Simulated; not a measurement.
# How long does RPA@PBE take for Nb2S3?

Nb2S3 has 5 atoms, and is taken here as neutral and with spin multiplicity 1. A run at the RPA@PBE/def2-TZVP level (191 basis functions) finished in 9.0 s, on 4 threads of an Arm Neoverse V2, building on an earlier run. Every run below took under a minute.

Neighbour distances: Nb–Nb 2.32 Å, Nb–S 2.33 to 2.63 Å, S–S 2.23 Å. Single points, computed with an electronic-structure code. Settings: no search from other starts. Each one ran with 4 threads of an Arm Neoverse V2.

| Method | Basis | Energy (hartree) | Correlation energy (hartree) | HOMO–LUMO gap (eV) | Dipole (D) | Wall time | Notes |
| --- | --- | --- | --- | --- | --- | --- | --- |
| PBE-D4 | def2-TZVP (191 functions) | −1308.23585 | – | 0.74 | 1.79 | 3.0 s | core potential; started from an earlier run; also forces |
| revPBE-D4 | def2-TZVP (191 functions) | −1308.58480 | – | 0.77 | – | 2.4 s | core potential; started from an earlier run |
| r²SCAN-D4 | def2-TZVP (191 functions) | −1308.64602 | – | 0.95 | – | 6.5 s | core potential; started from an earlier run |
| HF | STO-3G (81 functions) | −8611.61884 | – | 8.33 | – | 1.2 s |  |
| PBE0-D4 | def2-TZVP (191 functions) | −1308.22018 | – | 2.22 | – | 4.5 s | core potential; started from an earlier run |
| r²SCANh-D4 | def2-TZVP (191 functions) | −1308.59145 | – | 1.52 | – | 7.0 s | core potential; started from an earlier run |
| B2PLYP | def2-TZVP (191 functions) | −1308.13117 | – | – | – | 10 s | 15 frozen orbitals; core potential; started from an earlier run |
| RPA@PBE | def2-TZVP (191 functions) | −1307.22595 | −1.97633 | – | – | 9.0 s | 15 frozen orbitals; core potential; started from an earlier run |

No ratio to PBE-D4/def2-TZVP is drawn for the higher levels, since the runs differ in settings.

The RPA@PBE/def2-TZVP run was launched with `dft run in.yaml --threads 4 --pin off --events-out ev --progress --plain --max-ram 4787MiB`.

Each time is the wall time of a single run on a host shared with other jobs, which makes it rough. The times of the program are those of a development build of December 2026. The results hold for the settings shown, and need not be converged.
